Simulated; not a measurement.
# What PBE and HSE06 cost for K3VSe4

The system is a crystal of composition K3VSe4. A run at the HSE06 level (8 atoms, 4×4×4 k mesh) finished in 7.0 min, on 4 threads of an Intel Xeon Platinum 8488C (Sapphire Rapids). Every run below took under ten minutes.

Cell: 8 atoms, space group I-42m, edges of 8.163 Å, angles of 129.2°, 129.2° and 74.6°, 39.75 Å³ per atom. Single points with forces and stress, run with an electronic-structure code. Settings: no spin polarisation.
- PBE (plane waves to 420 eV with PAW; 6×6×6 mesh; also bands on a path and fields on a grid): 27 s on 4 threads of an Intel Xeon Platinum 8488C (Sapphire Rapids); gap 1.43 eV, pressure 0.6 GPa, largest force 0.186 eV/Å
- r²SCAN (plane waves to 500 eV with PAW; 4×4×4 mesh): 24 s on 2 threads of an Arm Neoverse V2; gap 1.65 eV, pressure 0.0 GPa, largest force 0.001 eV/Å
- HSE06 (plane waves to 420 eV with PAW; 4×4×4 mesh; also bands on a path): 7.0 min on 4 threads of an Intel Xeon Platinum 8488C (Sapphire Rapids); gap 2.34 eV, pressure −0.2 GPa, largest force 0.257 eV/Å
- PBE0 (plane waves to 420 eV with PAW; 4×4×4 mesh; also bands on a path): 8.0 min on 4 threads of an Intel Xeon Platinum 8488C (Sapphire Rapids); gap 3.06 eV, pressure −0.2 GPa, largest force 0.271 eV/Å

No ratio to PBE is drawn for r²SCAN, HSE06 or PBE0, since the runs differ in hardware or settings.

Starting cell: 8 atoms, space group I-42m, edges of 8.233 Å, angles of 129.3°, 129.3° and 74.6°, 40.74 Å³ per atom. Relaxation of cell and atoms, computed with an electronic-structure code. Further output: fields on a grid. Settings: plane waves to 500 eV with PAW; a 6×6×6 k mesh; no spin polarisation. r²SCAN took 2.0 min on 4 threads of an Intel Xeon Platinum 8488C (Sapphire Rapids). Result: relaxed volume 39.75 Å³/atom, gap 1.65 eV.

The HSE06 run was launched with `dft run input.yaml --threads 4 --pin off --max-ram 5529MiB --backend cpu --events-out ev --progress --plain --runs-dir out`.

Times are wall-clock times, each measured once on a shared host, where other jobs can slow it. The times of the program are those of a development build of December 2026. Gaps are read on the k mesh, which can miss the band edges. The results hold for the settings shown, and need not be converged.
